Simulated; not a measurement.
# How long does PBE-QIDH take for C2H7AlO2?

C2H7AlO2 (SMILES C[CH2][Al]([OH])[OH]) has 12 atoms, and is taken here as neutral and with spin multiplicity 3, which need not be its ground state. A run at the PBE-QIDH/def2-TZVPD level (260 basis functions) took 66 s, on 4 threads of an Arm Neoverse V1. Every run below took under five minutes.

Neighbour distances include: Al–O 1.70 Å, Al–C 1.94 Å, C–C 1.53 Å, O–H 0.96 Å. Single point, run with an electronic-structure code. Settings: def2-TZVPD (260 functions); unrestricted. PBE0 took 67 s on 2 threads of an Intel Xeon at 2.5 GHz (Skylake/Cascade Lake). Result: energy −472.93640 hartree.

Another geometry was used too. Neighbour distances include: Al–O 1.70 Å, Al–C 1.95 Å, C–C 1.53 Å, O–H 0.95 to 0.96 Å. Single point with forces, computed with an electronic-structure code. Settings: def2-TZVPD (260 functions); unrestricted. PBE-QIDH (9 frozen orbitals) took 66 s on 4 threads of an Arm Neoverse V1. Result: energy −472.80965 hartree.

The PBE-QIDH run was launched with `dft run in.yaml --threads 4 --pin off --events-out ev --progress --plain --max-ram 10444MiB`.

Each time is the wall time of a single run on a shared host, where other jobs can slow it. The times of the program are those of a development build of December 2026. Unless noted, its times include a search for a lower state from other starts. Results belong to these settings; their convergence is not shown here.
